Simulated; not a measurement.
Timings for CHPSnTe: HF and r²SCAN

CHPSnTe (SMILES [Te]=[Sn]1[CH]=[P]1) has 5 atoms, and is taken here as neutral and with spin multiplicity 1. A run at the r²SCAN-D4/def2-SVP level (89 basis functions) needed 2.9 s, on 1 thread of an Arm Neoverse V2. Every run below took under ten seconds.

Neighbour distances include: Sn–Te 2.61 Å, Sn–P 2.75 Å, Sn–C 2.44 Å, C–P 1.61 Å. Single points, run with an electronic-structure code. Each one ran with 1 thread of an Arm Neoverse V2.

Method     Basis                    Energy (hartree)  Wall time  Notes
r²SCAN-D4  def2-SVP (89 functions)  −862.35049        2.9 s      no search from other starts; core potential
HF         STO-3G (69 functions)    −12885.22526      2.9 s

No cost ratio is given, since the runs differ in settings.

The r²SCAN-D4/def2-SVP run was launched with:
    dft run input.yaml --threads 1 --pin off --max-ram 2610MiB --events-out events.jsonl --progress --plain --runs-dir runs

Each time is the wall time of a single run on a host shared with other jobs, which makes it rough. The program was a development build of December 2026, and later builds may differ in speed. Unless noted, its times include a search for a lower state from other starts. Results belong to these settings; their convergence is not shown here.
